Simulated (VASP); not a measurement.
# How long does HSE06 take for HfIn2Se5?

The system is a crystal of composition HfIn2Se5. A run at the HSE06 level (8 atoms, 6×6×1 k mesh) needed 23 min in VASP, with 4 MPI ranks on an Intel Xeon Platinum 8488C (Sapphire Rapids).

Cell: 8 atoms, space group P3m1, edges of 3.965, 3.965 and 17.637 Å, angles of 90°, 90° and 120°, 30.02 Å³ per atom. Single points with forces and stress, computed with VASP 6.6.1. Settings: plane waves to 520 eV with PAW (Hf_pv, In_d, Se); no spin polarisation.

| Method | k mesh | Gap (eV) | Pressure (GPa) | Largest force (eV/Å) | Wall time | Hardware | Notes |
| --- | --- | --- | --- | --- | --- | --- | --- |
| PBE | 6×6×1 | 0.75 | 0.0 | 0.010 | 48 s | 4 MPI ranks, Intel Xeon Platinum 8488C (Sapphire Rapids) |  |
| r²SCAN | 8×8×2 | 1.06 | −1.6 | 0.272 | 38 min | 2 MPI ranks, Intel Xeon Platinum 8488C (Sapphire Rapids) |  |
| HSE06 | 6×6×1 | 1.51 | −1.9 | 0.410 | 23 min | 4 MPI ranks, Intel Xeon Platinum 8488C (Sapphire Rapids) | PRECFOCK = Fast |

No ratio to PBE is drawn for r²SCAN or HSE06, since the runs differ in hardware or settings. The gap is 0.76 eV wider with HSE06 than with PBE. The time of HSE06 includes a first step with PBE, which took 46 s. A busy host probably lengthened the run of r²SCAN.

Each step of the HSE06 run was launched with `mpirun -np 4 vasp_std > vasp.out`.

Each time is the wall time of a single run on a host shared with other jobs, which makes it rough. Gaps are read on the k mesh, which can miss the band edges. The results hold for the settings shown, and need not be converged.
